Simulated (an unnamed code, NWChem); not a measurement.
# What B3LYP cost for CH6BF2NO

CH6BF2NO has 12 atoms, and is taken here as neutral and with spin multiplicity 1. A geometry optimisation at the B3LYP/def2-mTZVP level (137 basis functions) finished in 55 s in the unnamed code, on 4 threads of an Arm Neoverse V2.

Neighbour distances at the start include: B–F 1.34 Å, C–O 1.43 Å, B–N 1.40 Å, O–H 0.98 Å. No bond of normal length joins BNH2F2 and CH4O, which come within 2.13 Å. Geometry optimisation, computed with the unnamed code. Settings: def2-mTZVP (137 functions). B3LYP took 55 s on 4 threads of an Arm Neoverse V2. Result: energy −396.55377 hartree, dipole 1.33 D.

Another geometry was used too. Neighbour distances include: B–F 1.33 Å, C–O 1.41 Å, B–N 1.39 Å, O–H 0.96 Å. No bond of normal length joins BNH2F2 and CH4O, which come within 3.31 Å. Single point, computed with NWChem 7.3.0. Settings: cc-pVDZ (114 functions), r²SCAN. Result: energy −396.19789 hartree, dipole 4.09 D.

The B3LYP/def2-mTZVP run was launched with `dft run input.yaml --threads 4 --pin off --max-ram 5120MiB --backend cpu --events-out ev --progress --plain --runs-dir out`.

Times are wall-clock times, each measured once on a shared host, where other jobs can slow it. The times of the unnamed code are those of a development build of December 2026. Unless noted, its times include a search for a lower state from other starts. The results hold for the settings shown, and need not be converged.
